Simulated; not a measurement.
# What PBE and CCSD(T) cost for CH3Cl3NNb

CH3Cl3NNb has 9 atoms, and is taken here with a charge of +1 and with spin multiplicity 2. A run at the CCSD(T)/def2-SVP level (128 basis functions) took 2.0 min, on 4 threads of an Arm Neoverse V1, building on an earlier run. Every run below took under five minutes.

Neighbour distances: Nb–Cl 2.31 Å, Nb–N 1.74 Å, C–N 1.42 Å, C–H 1.11 Å. Single points, computed with an electronic-structure code. Settings: unrestricted; no search from other starts; core potential. Each one ran with 4 threads of an Arm Neoverse V1.
- PBE-D4 (def2-TZVP, 231 functions; started from an earlier run): 16 s; energy −1531.58124 hartree
- PBE0-D4 (def2-TZVP, 231 functions): 79 s; energy −1531.63275 hartree
- r²SCAN0-D4 (def2-TZVP, 231 functions; started from an earlier run): 89 s; energy −1532.01791 hartree
- CCSD(T) (def2-SVP, 128 functions; 17 frozen orbitals; started from an earlier run): 2.0 min; energy −1529.38036 hartree, correlation energy −1.09043 hartree

No ratio to PBE-D4/def2-TZVP is drawn for PBE0-D4/def2-TZVP, r²SCAN0-D4/def2-TZVP or CCSD(T)/def2-SVP, because of different settings or a start from an earlier run.

The CCSD(T)/def2-SVP run was launched with `dft run in.yaml --threads 4 --pin off --events-out ev --progress --plain --max-ram 4787MiB`.

Times are wall-clock times, each measured once on a shared host, where other jobs can slow it. The program was a development build of December 2026, and later builds may differ in speed. The results hold for the settings shown, and need not be converged.
